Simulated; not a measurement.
# Timings for YbAl2Ge2: PBE and r²SCAN

The system is a crystal of composition YbAl2Ge2. A run at the r²SCAN level (5 atoms, 10×10×10 k mesh) finished in 86 s, on 1 thread of an Arm Neoverse V1. Every run below took under five minutes.

Starting cell: 10 atoms, space group P4_2/nmc, edges of 5.375, 5.375 and 7.079 Å, angles of 90°, 20.45 Å³ per atom. Relaxation of cell and atoms, computed with an electronic-structure code. Settings: plane waves to 420 eV with PAW; a 3×3×3 k mesh; no spin polarisation. PBE took 2.5 min on 1 thread of an Arm Neoverse V1. Result: relaxed volume 21.16 Å³/atom, no gap.

Another cell: 5 atoms, space group I4/mmm, edges of 6.688 Å, angles of 144.4°, 144.4° and 51.3°, 20.20 Å³ per atom. Single point with forces and stress, computed with an electronic-structure code. Settings: plane waves to 500 eV with PAW; a 10×10×10 k mesh; no spin polarisation. r²SCAN took 86 s on 1 thread of an Arm Neoverse V1. Result: no gap, pressure −1.9 GPa, largest force 0.269 eV/Å.

The r²SCAN run was launched with `dft run input.yaml --threads 1 --pin off --max-ram 2560MiB --backend cpu --events-out ev --progress --plain --runs-dir out`.

Times are wall-clock times, each measured once on a shared host, where other jobs can slow it. The times of the program are those of a development build of December 2026. Results belong to these settings; their convergence is not shown here.
